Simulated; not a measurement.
How long does CCSD(T) take for C3H11N3Si?

C3H11N3Si (SMILES CN1CCN[SiH]1N) has 18 atoms, and is taken here as neutral and with spin multiplicity 1. A run at the CCSD(T)/def2-SVP level (157 basis functions) finished in 41 s, on 4 threads of an Arm Neoverse V1.

Neighbour distances include: Si–N 1.71 to 1.74 Å, C–N 1.43 to 1.45 Å, C–C 1.53 Å, Si–H 1.50 Å. Single points, run with an electronic-structure code. Each run used 4 threads of an Arm Neoverse V1.

Method   Basis                       Energy (hartree)  Correlation energy (hartree)  Wall time  Notes
MP2      def2-TZVPP (382 functions)  −573.75612        −1.26622                      11 s       11 frozen orbitals
CCSD(T)  def2-SVP (157 functions)    −573.18063        −1.12389                      41 s       11 frozen orbitals

No cost ratio is given, since the runs differ in settings.

Another geometry was used too. Neighbour distances include: Si–N 1.71 to 1.73 Å, C–N 1.43 to 1.45 Å, C–C 1.53 Å, Si–H 1.47 Å. Single point, run with an electronic-structure code. Settings: def2-SVP (157 functions); no search from other starts. r²SCAN-D4 took 2.2 s on 4 threads of an Arm Neoverse V1. Result: energy −574.25699 hartree.

The CCSD(T)/def2-SVP run was launched with:
    dft run input.yaml --threads 4 --pin off --max-ram 7830MiB --events-out events.jsonl --progress --plain --runs-dir runs

Each time is the wall time of a single run on a host shared with other jobs, which makes it rough. The times of the program are those of a development build of December 2026. Unless noted, its times include a search for a lower state from other starts. Results belong to these settings; their convergence is not shown here.
